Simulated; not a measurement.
# How long does CCSD(T) take for C4H3F5?

C4H3F5 (SMILES FC(F)=CCC(F)(F)F) has 12 atoms, and is taken here as neutral and with spin multiplicity 1. A run at the CCSD(T)/def2-SVP level (141 basis functions) finished in 50 s, on 4 threads of an Arm Neoverse V1. Every run below took under a minute.

Neighbour distances: C–F 1.32 to 1.36 Å, C–C 1.34 to 1.52 Å, C–H 1.10 to 1.11 Å. Single points, computed with an electronic-structure code. Hardware for each run: 4 threads of an Arm Neoverse V1.

| Method | Basis | Energy (hartree) | Correlation energy (hartree) | Wall time | Notes |
| --- | --- | --- | --- | --- | --- |
| MP2 | def2-TZVPP (321 functions) | −652.55212 | −1.87339 | 9.0 s | 9 frozen orbitals |
| CCSD(T) | def2-SVP (141 functions) | −651.39764 | −1.51578 | 50 s | 9 frozen orbitals |

No ratio is drawn from the two times, since the runs differ in settings.

Another geometry was used too. Neighbour distances: C–F 1.32 to 1.34 Å, C–C 1.32 to 1.52 Å, C–H 1.08 to 1.09 Å. Single point, run with an electronic-structure code. Settings: def2-SVP (141 functions); no search from other starts. r²SCAN-D4 took 1.9 s on 4 threads of an Arm Neoverse V1. Result: energy −652.64332 hartree.

The CCSD(T)/def2-SVP run was launched with `dft run input.yaml --threads 4 --pin off --max-ram 7830MiB --events-out events.jsonl --progress --plain --runs-dir runs`.

Times are wall-clock times, each measured once on a shared host, where other jobs can slow it. The times of the program are those of a development build of December 2026. Unless noted, its times include a search for a lower state from other starts. The results hold for the settings shown, and need not be converged.
